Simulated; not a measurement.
# How long does PBE0 take for MoO2Br2?

MoO2Br2 has 5 atoms, and is taken here as neutral and with spin multiplicity 3, which need not be its ground state. A run at the PBE0-D4/def2-TZVP level (198 basis functions) needed 27 s, on 4 threads of an AMD EPYC 7B13 (Zen 3). Every run below took under a minute.

Neighbour distances: Mo–Br 2.42 Å, Mo–O 1.67 Å. Single points, computed with an electronic-structure code. Settings: def2-TZVP (198 functions); unrestricted; no search from other starts; core potential. Each one ran with 4 threads of an AMD EPYC 7B13 (Zen 3).

| Method | Energy (hartree) | Wall time | Notes |
| --- | --- | --- | --- |
| PBE-D4 | −5366.25924 | 6.5 s | started from an earlier run |
| r²SCAN-D4 | −5367.07210 | 25 s | started from an earlier run |
| PBE0-D4 | −5366.34691 | 27 s |  |

No ratio to PBE-D4 is drawn for r²SCAN-D4 or PBE0-D4, because of different settings or a start from an earlier run.

The PBE0-D4 run was launched with `dft run in.yaml --threads 4 --pin off --events-out ev --progress --plain --max-ram 3916MiB`.

Each time is the wall time of a single run on a host shared with other jobs, which makes it rough. The program was a development build of December 2026, and later builds may differ in speed. Results belong to these settings; their convergence is not shown here.
